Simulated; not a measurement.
# The cost of calculations on Ga2S3

Ga2S3 has 5 atoms, and is taken here as neutral and with spin multiplicity 3, which need not be its ground state. A run at the PBE0-D4/def2-TZVP level (207 basis functions) needed 14 s, on 4 threads of an Intel Xeon Platinum 8375C (Ice Lake), building on an earlier run.

Neighbour distances: Ga–Ga 2.83 Å, Ga–S 2.19 to 2.31 Å. Single points, run with an electronic-structure code. Settings: unrestricted; no search from other starts. Each run used 4 threads of an Intel Xeon Platinum 8375C (Ice Lake).
- PBE-D4 (def2-TZVP, 207 functions; started from an earlier run): 4.8 s; energy −5043.36680 hartree
- r²SCAN-D4 (def2-TZVP, 207 functions; started from an earlier run): 23 s; energy −5044.35043 hartree
- HF (6-31G, 93 functions): 2.6 s; energy −5038.45104 hartree
- BHLYP-D4 (def2-TZVP, 207 functions; started from an earlier run): 14 s; energy −5044.40295 hartree
- PBE0-D4 (def2-TZVP, 207 functions; started from an earlier run): 14 s; energy −5043.53395 hartree
- ωB97X-V (def2-TZVP, 207 functions; started from an earlier run): 32 s; energy −5043.89201 hartree

No ratio to PBE-D4/def2-TZVP is drawn for the higher levels, because of a start from an earlier run.

The PBE0-D4/def2-TZVP run was launched with `dft run in.yaml --threads 4 --pin off --events-out ev --progress --plain --max-ram 8704MiB`.

Each time is the wall time of a single run on a host shared with other jobs, which makes it rough. The times of the program are those of a development build of December 2026. Results belong to these settings; their convergence is not shown here.
